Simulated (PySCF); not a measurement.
# Timings for C6H9N: PBE0 and B3LYP

C6H9N (SMILES C=C(C#N)C(C)C) has 16 atoms, and is taken here as neutral and with spin multiplicity 1. An NMR calculation at the B3LYP/6-311G** level (180 basis functions) took 20 s in PySCF, on 1 thread of an Arm Neoverse V2. Every run below took under a minute.

Neighbour distances: C–N 1.15 Å, C–C 1.33 to 1.53 Å, C–H 1.08 to 1.10 Å. NMR calculations, run with PySCF 2.14.0 (with in-house routines). Settings: density fitting. Each one ran with 1 thread of an Arm Neoverse V2.

| Method | Basis | Mean C shielding (ppm) | Mean H shielding (ppm) | HOMO–LUMO gap (eV) | Wall time | Notes |
| --- | --- | --- | --- | --- | --- | --- |
| B3LYP | 6-311G** (180 functions) | 104.8 | 29.80 | 6.30 | 20 s |  |
| PBE0 | pcSseg-1 (164 functions) | 105.7 | 29.28 | 6.72 | 19 s | also field gradients |

No ratio is drawn from the two times, since the runs differ in settings.

Times are wall-clock times, each measured once on a shared host, where other jobs can slow it. The results hold for the settings shown, and need not be converged.
